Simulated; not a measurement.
# How long does r²SCAN take for GaAlSnH3?

GaAlSnH3 has 6 atoms, and is taken here as neutral and with spin multiplicity 2. A run at the r²SCAN-D4/def2-SVP level (91 basis functions) needed 2.0 s, on 2 threads of an Intel Xeon 6975P-C (Granite Rapids). Every run below took under a minute.

Neighbour distances: Al–Sn 2.52 Å, Ga–Al 2.70 Å, Sn–H 1.80 Å, Al–H 1.74 to 1.77 Å. Single points, run with an electronic-structure code. Settings: unrestricted. Hardware for each run: 2 threads of an Intel Xeon 6975P-C (Granite Rapids).

| Method | Basis | Energy (hartree) | Wall time | Notes |
| --- | --- | --- | --- | --- |
| r²SCAN-D4 | def2-SVP (91 functions) | −2383.04928 | 2.0 s | no search from other starts; core potential |
| HF | STO-3G (57 functions) | −8104.87483 | 20 s |  |

No cost ratio is given, since the runs differ in settings. ⟨S²⟩ of the unrestricted determinant reaches 1.36, against 0.75 for a pure spin state.

The r²SCAN-D4/def2-SVP run was launched with `dft run input.yaml --threads 2 --pin off --max-ram 4350MiB --events-out events.jsonl --progress --plain --runs-dir runs`.

Each time is the wall time of a single run on a shared host, where other jobs can slow it. The program was a development build of December 2026, and later builds may differ in speed. Unless noted, its times include a search for a lower state from other starts. The results hold for the settings shown, and need not be converged.
